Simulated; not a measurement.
# The cost of calculations on C5H5BF2O

C5H5BF2O (SMILES Cc1ccc(B(F)F)o1) has 14 atoms, and is taken here as neutral and with spin multiplicity 1. A run at the CCSD(T)/def2-SVP level (151 basis functions) needed 42 s, on 4 threads of an Arm Neoverse V2.

Neighbour distances include: C–O 1.36 to 1.38 Å, B–F 1.33 to 1.34 Å, C–C 1.39 to 1.49 Å, B–C 1.53 Å. Single points, run with an electronic-structure code. Hardware for each run: 4 threads of an Arm Neoverse V2.
- MP2 (def2-TZVPP, 349 functions; 9 frozen orbitals): 8.7 s; energy −492.61411 hartree, correlation energy −1.61626 hartree
- CCSD(T) (def2-SVP, 151 functions; 9 frozen orbitals): 42 s; energy −491.78945 hartree, correlation energy −1.36990 hartree

No cost ratio is given, since the runs differ in settings.

Another geometry was used too. Neighbour distances include: C–O 1.34 to 1.36 Å, B–F 1.32 Å, C–C 1.37 to 1.49 Å, B–C 1.53 Å. Single point, computed with an electronic-structure code. Settings: def2-SVP (151 functions); no search from other starts. r²SCAN-D4 took 1.8 s on 4 threads of an Arm Neoverse V2. Result: energy −492.80663 hartree.

The CCSD(T)/def2-SVP run was launched with `dft run input.yaml --threads 4 --pin off --max-ram 7830MiB --events-out events.jsonl --progress --plain --runs-dir runs`.

Times are wall-clock times, each measured once on a host shared with other jobs, which makes it rough. The times of the program are those of a development build of December 2026. Unless noted, its times include a search for a lower state from other starts. Results belong to these settings; their convergence is not shown here.
